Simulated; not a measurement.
# What PBE and HSE06 cost for ZnB15As16

The system is a supercell of composition ZnB15As16 with a charge of +1 per cell. A run at the HSE06 level (32 atoms, 1×1×1 shifted k mesh) took 36 s, on one NVIDIA H100 GPU and 2 threads of an AMD EPYC 7R13 (Zen 3), building on an earlier run.

Cell: 32 atoms, edges of 8.330 Å, angles of 109.5°, 13.90 Å³ per atom. Single points with forces, computed with an electronic-structure code. Settings: a 1×1×1 shifted k mesh; no spin polarisation. Hardware for each run: one NVIDIA H100 GPU and 2 threads of an AMD EPYC 7R13 (Zen 3).

| Method | Basis | Gap (eV) | Largest force (eV/Å) | Wall time | Notes |
| --- | --- | --- | --- | --- | --- |
| PBE | PAW (an earlier set), 550 eV | 0.12 | 0.019 | 9.7 s |  |
| r²SCAN | PAW (an earlier set), 500 eV | 0.16 | 0.168 | 25 s |  |
| HSE06 | PAW (an earlier set), 420 eV | – | 0.280 | 36 s | started from an earlier run; also populations and analysis of states |

No ratio to PBE is drawn for r²SCAN or HSE06, since the runs differ in settings. At one k point in this cell, the results of HSE06 may be off. A busy host probably lengthened the runs of PBE, r²SCAN and HSE06.

Each time is the wall time of a single run on a host shared with other jobs, which makes it rough. Other jobs may have used the GPU too. The times of the program are those of a development build of December 2026. Gaps lie between the cell's highest filled and lowest empty level on the k mesh. The 1×1×1 mesh is coarse, and a denser one would cost more. The results hold for the settings shown, and need not be converged.
